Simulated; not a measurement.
# The cost of calculations on AlPH3F3

AlPH3F3 has 8 atoms, and is taken here as neutral and with spin multiplicity 3, which need not be its ground state. A run at the PBE0-D4/def2-TZVP level (185 basis functions) needed 9.5 s, on 4 threads of an Arm Neoverse V2. Every run below took under a minute.

Neighbour distances: Al–P 2.50 Å, Al–F 1.66 Å, P–H 1.42 Å. Single points, run with an electronic-structure code. Settings: def2-TZVP (185 functions); unrestricted; no search from other starts. Hardware for each run: 4 threads of an Arm Neoverse V2.

| Method | Energy (hartree) | Wall time | Notes |
| --- | --- | --- | --- |
| PBE-D4 | −884.69918 | 5.5 s | started from an earlier run |
| r²SCAN-D4 | −885.10684 | 13 s | started from an earlier run |
| PBE0-D4 | −884.74178 | 9.5 s |  |

No ratio to PBE-D4 is drawn for r²SCAN-D4 or PBE0-D4, because of different settings or a start from an earlier run.

The PBE0-D4 run was launched with `dft run in.yaml --threads 4 --pin off --events-out ev --progress --plain --max-ram 3916MiB`.

Times are wall-clock times, each measured once on a shared host, where other jobs can slow it. The program was a development build of December 2026, and later builds may differ in speed. Results belong to these settings; their convergence is not shown here.
